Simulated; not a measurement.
# C2H4Ga: results and run times by method

C2H4Ga has 7 atoms, and is taken here as neutral and with spin multiplicity 2. A run at the MP2/def2-SVP level (80 basis functions) took 12 s, on 1 thread of an Arm Neoverse V1. Every run below took under a minute.

Neighbour distances: Ga–C 1.96 Å, Ga–H 1.57 Å, C–H 1.10 Å. Single points, computed with an electronic-structure code. Settings: def2-SVP (80 functions); unrestricted. Each one ran with 1 thread of an Arm Neoverse V1.
- PBE: 9.9 s; energy −2002.53744 hartree
- HF: 9.6 s; energy −2000.83201 hartree
- B3LYP: 19 s; energy −2002.99961 hartree
- MP2 (11 frozen orbitals): 12 s; energy −2001.25004 hartree, correlation energy −0.41803 hartree

No ratio to PBE is drawn for B3LYP or MP2, because of different settings or searches for a lower state. ⟨S²⟩ of the unrestricted determinant reaches 1.52, against 0.75 for a pure spin state.

The MP2 run was launched with `dft run in.yaml --threads 1 --pin off --max-ram 3480MiB --events-out events.jsonl --progress --plain --runs-dir runs`.

Times are wall-clock times, each measured once on a shared host, where other jobs can slow it. The times of the program are those of a development build of December 2026. Unless noted, its times include a search for a lower state from other starts. Results belong to these settings; their convergence is not shown here.
